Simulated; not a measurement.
# C2H2Al2F: results and run times by method

C2H2Al2F (SMILES [F][Al]1[C]=[CH][AlH]1) has 7 atoms, and is taken here as neutral and with spin multiplicity 2. A run at the r²SCAN-D4/def2-SVP level (88 basis functions) took 3.9 s, on 2 threads of an Intel Xeon at 2.7 GHz.

Neighbour distances include: Al–Al 2.52 Å, Al–F 1.66 Å, Al–C 2.03 to 2.12 Å, C–C 1.29 Å. Single points, computed with an electronic-structure code. Settings: unrestricted. Each run used 2 threads of an Intel Xeon at 2.7 GHz.
- r²SCAN-D4 (def2-SVP, 88 functions; no search from other starts): 3.9 s; energy −661.63923 hartree
- HF (STO-3G, 35 functions): 0.57 s; energy −651.90898 hartree

No cost ratio is given, since the runs differ in settings. ⟨S²⟩ of the unrestricted determinant reaches 1.00, against 0.75 for a pure spin state.

The r²SCAN-D4/def2-SVP run was launched with `dft run input.yaml --threads 2 --pin off --max-ram 4350MiB --events-out events.jsonl --progress --plain --runs-dir runs`.

Each time is the wall time of a single run on a host shared with other jobs, which makes it rough. The program was a development build of December 2026, and later builds may differ in speed. Unless noted, its times include a search for a lower state from other starts. The results hold for the settings shown, and need not be converged.
